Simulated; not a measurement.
# ZrN3H8OF: results and run times by method

ZrN3H8OF has 14 atoms, and is taken here as neutral and with spin multiplicity 1. A geometry optimisation at the B3LYP-D4/def2-SVP level (141 basis functions) needed 37 s, on 4 threads of an Arm Neoverse V2. Every run below took under a minute.

Neighbour distances at the start: Zr–F 1.93 Å, Zr–N 2.04 to 2.17 Å, O–H 0.97 to 0.99 Å, N–H 1.02 Å. No bond of normal length joins ZrN3H6F and H2O, which come within 2.25 Å. Geometry optimisation, computed with an electronic-structure code. Settings: def2-SVP (141 functions); core potential. B3LYP-D4 took 37 s on 4 threads of an Arm Neoverse V2. Result: energy −391.18039 hartree, dipole 2.86 D.

Neighbour distances at the start: Zr–F 1.97 Å, Zr–N 2.04 to 2.06 Å, O–H 0.98 to 0.99 Å, N–H 1.03 Å. No bond of normal length joins ZrN3H6F and H2O, which come within 2.12 Å. Geometry optimisation, run with an electronic-structure code. Settings: def2-SVP (141 functions); core potential. PBE took 26 s on 4 threads of an Arm Neoverse V2. Result: energy −390.78075 hartree, dipole 1.85 D.

The B3LYP-D4 run was launched with `dft run input.yaml --threads 4 --pin off --max-ram 5120MiB --backend cpu --events-out ev --progress --plain --runs-dir out`.

Times are wall-clock times, each measured once on a host shared with other jobs, which makes it rough. The times of the program are those of a development build of December 2026. Unless noted, its times include a search for a lower state from other starts. The results hold for the settings shown, and need not be converged.
